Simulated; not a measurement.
# How long does B3LYP take for SiNH7OClF?

SiNH7OClF has 12 atoms, and is taken here as neutral and with spin multiplicity 1. A geometry optimisation at the B3LYP-D4/def2-SVP level (113 basis functions) finished in 22 s, on 2 threads of an Intel Xeon 6975P-C (Granite Rapids). Every run below took under five minutes.

Neighbour distances at the start include: Si–Cl 2.09 Å, Si–N 1.78 Å, Si–H 1.48 to 1.49 Å, F–H 0.92 Å. No bond of normal length joins SiNH4Cl, H2O and HF, which come within 2.17 Å. Geometry optimisation, computed with an electronic-structure code. Settings: def2-SVP (113 functions). B3LYP-D4 took 22 s on 2 threads of an Intel Xeon 6975P-C (Granite Rapids). Result: energy −983.44287 hartree, dipole 2.77 D.

Neighbour distances at the start include: Si–Cl 2.10 Å, Si–N 1.79 Å, Si–H 1.49 Å, F–H 0.92 Å. No bond of normal length joins SiNH4Cl, HF and H2O, which come within 2.25 Å. Geometry optimisation, computed with an electronic-structure code. Settings: def2-SVP (113 functions). PBE-D4 took 70 s on 2 threads of an Intel Xeon Platinum 8488C (Sapphire Rapids). Result: energy −982.81335 hartree, dipole 2.06 D.

The B3LYP-D4 run was launched with `dft run input.yaml --threads 2 --pin off --max-ram 3072MiB --backend cpu --events-out ev --progress --plain --runs-dir out`.

Times are wall-clock times, each measured once on a shared host, where other jobs can slow it. The program was a development build of December 2026, and later builds may differ in speed. Unless noted, its times include a search for a lower state from other starts. The results hold for the settings shown, and need not be converged.
